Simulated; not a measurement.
What PBE and CCSD(T) cost for C2H7AsSi

C2H7AsSi (SMILES C=C[SiH2][AsH2]) has 11 atoms, and is taken here as neutral and with spin multiplicity 1. A run at the CCSD(T)/def2-TZVPP level (250 basis functions) needed 3.0 min, on 4 threads of an Arm Neoverse V1. Every run below took under five minutes.

Neighbour distances include: Si–As 2.37 Å, Si–C 1.86 Å, C–C 1.33 Å, As–H 1.52 Å. Single points, computed with an electronic-structure code. Each one ran with 4 threads of an Arm Neoverse V1.

Method     Basis                       Energy (hartree)  Correlation energy (hartree)  HOMO–LUMO gap (eV)  Dipole (D)  Wall time  Notes
PBE-D4     def2-TZVPP (250 functions)  −2605.21442       –                             4.54                1.08        2.8 s      also forces
r²SCAN-D4  def2-TZVPP (250 functions)  −2605.72462       –                             4.95                1.22        5.5 s      also forces
PBE0-D4    def2-TZVPP (250 functions)  −2605.32106       –                             6.51                –           3.6 s
ωB97M-V    def2-TZVPP (250 functions)  −2605.60829       –                             10.56               1.19        13 s       also forces
ωB97X-V    def2-TZVPP (250 functions)  −2605.53310       –                             10.85               –           9.0 s
B2PLYP     def2-TZVPP (250 functions)  −2605.23699       –                             –                   –           6.5 s      16 frozen orbitals
MP2        def2-QZVPP (483 functions)  −2604.06269       −1.03797                      –                   –           27 s       16 frozen orbitals
CCSD(T)    def2-TZVPP (250 functions)  −2603.77121       −0.80421                      –                   –           3.0 min    16 frozen orbitals

On like hardware and at like settings, r²SCAN-D4/def2-TZVPP took about 2.0 times as long as PBE-D4/def2-TZVPP, and ωB97M-V/def2-TZVPP about 4.6 times. No ratio to PBE-D4/def2-TZVPP is drawn for the other higher levels, since the runs differ in settings.

The CCSD(T)/def2-TZVPP run was launched with:
    dft run in.yaml --threads 4 --pin off --events-out ev --progress --plain --max-ram 10444MiB

Times are wall-clock times, each measured once on a shared host, where other jobs can slow it. The program was a development build of December 2026, and later builds may differ in speed. Unless noted, its times include a search for a lower state from other starts. Results belong to these settings; their convergence is not shown here.
